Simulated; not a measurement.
# The cost of calculations on Cs3Bi2Br9

The system is a crystal of composition Cs3Bi2Br9. A run at the HSE06 level (14 atoms, 3×3×2 k mesh) took 88 s, on one NVIDIA H100 GPU and 2 threads of an AMD EPYC 7R13 (Zen 3).

Cell: 14 atoms, space group P-3m1, edges of 8.040, 8.040 and 9.937 Å, angles of 90°, 90° and 120°, 39.73 Å³ per atom. Single points with forces, stress and bands on a path, run with an electronic-structure code. Settings: no spin polarisation. Hardware for each run: one NVIDIA H100 GPU and 2 threads of an AMD EPYC 7R13 (Zen 3).
- PBE (plane waves to 420 eV with PAW; 6×6×4 mesh): 21 s; gap 2.54 eV, pressure 0.8 GPa, largest force 0.122 eV/Å
- r²SCAN (plane waves to 500 eV with PAW; 6×6×4 mesh): 9.8 s; gap 2.88 eV, pressure 0.0 GPa, largest force 0.003 eV/Å
- HSE06 (plane waves to 420 eV with PAW; 3×3×2 mesh): 88 s; gap 3.23 eV, pressure 0.2 GPa, largest force 0.126 eV/Å
- PBE0 (plane waves to 420 eV with PAW; 3×3×2 mesh): 2.1 min; gap 3.89 eV, pressure 0.1 GPa, largest force 0.133 eV/Å

No ratio to PBE is drawn for r²SCAN, HSE06 or PBE0, since the runs differ in settings.

Starting cell: 14 atoms, space group P-3m1, edges of 7.972, 7.972 and 9.867 Å, angles of 90°, 90° and 120°, 38.79 Å³ per atom. Relaxations of cell and atoms, run with an electronic-structure code. Further output: fields on a grid. Settings: a 6×6×4 k mesh; no spin polarisation.
- PBE (plane waves to 420 eV with PAW): 78 s on 8 threads of an Arm Neoverse V2; relaxed volume 42.16 Å³/atom, gap 2.61 eV
- r²SCAN (plane waves to 500 eV with PAW): 3.2 min on 8 threads of an AMD EPYC 7R43 (Zen 3); relaxed volume 39.70 Å³/atom, gap 2.88 eV

No ratio is drawn from the two times, since the runs differ in hardware and settings.

The r²SCAN (relaxation) run was launched with `dft run input.yaml --threads 8 --pin off --max-ram 20480MiB --backend cpu --events-out ev --progress --plain --runs-dir out`.

Each time is the wall time of a single run on a shared host, where other jobs can slow it. Other jobs may have used the GPU too. The times of the program are those of a development build of December 2026. Gaps are read on the k mesh, which can miss the band edges. The results hold for the settings shown, and need not be converged.
